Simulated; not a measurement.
# How long does r²SCAN take for Th2CoB10?

The system is a periodic cell of composition Th2CoB10. A run at the r²SCAN level (26 atoms, 6×3×8 k mesh) took 8.9 min, on 4 threads of an Arm Neoverse N1.

Starting cell: 26 atoms, space group Pbam, edges of 5.624, 11.228 and 4.185 Å, angles of 90°, 10.16 Å³ per atom. Relaxation of the atoms, computed with an electronic-structure code. Further output: populations, fields on a grid and field gradients. Settings: plane waves to 420 eV with PAW; a 6×3×8 k mesh; spin-polarised. PBE took 11 min on 4 threads of an Arm Neoverse N1. Result: no gap.

Cell: 26 atoms, space group Pbam, edges of 5.624, 11.228 and 4.185 Å, angles of 90°, 10.16 Å³ per atom. Single point with forces, stress, populations, fields on a grid and field gradients, computed with an electronic-structure code. Settings: plane waves to 500 eV with PAW; a 6×3×8 k mesh; spin-polarised. r²SCAN took 8.9 min on 4 threads of an Arm Neoverse N1. Result: no gap, pressure −1.3 GPa, largest force 0.094 eV/Å.

The r²SCAN run was launched with `dft run input.yaml --threads 4 --pin off --max-ram 10240MiB --backend cpu --events-out ev --progress --plain --runs-dir out`.

Times are wall-clock times, each measured once on a shared host, where other jobs can slow it. The program was a development build of December 2026, and later builds may differ in speed. With spin, its times can include a search for a lower state. Some runs may not have reached the lowest state. Results belong to these settings; their convergence is not shown here.
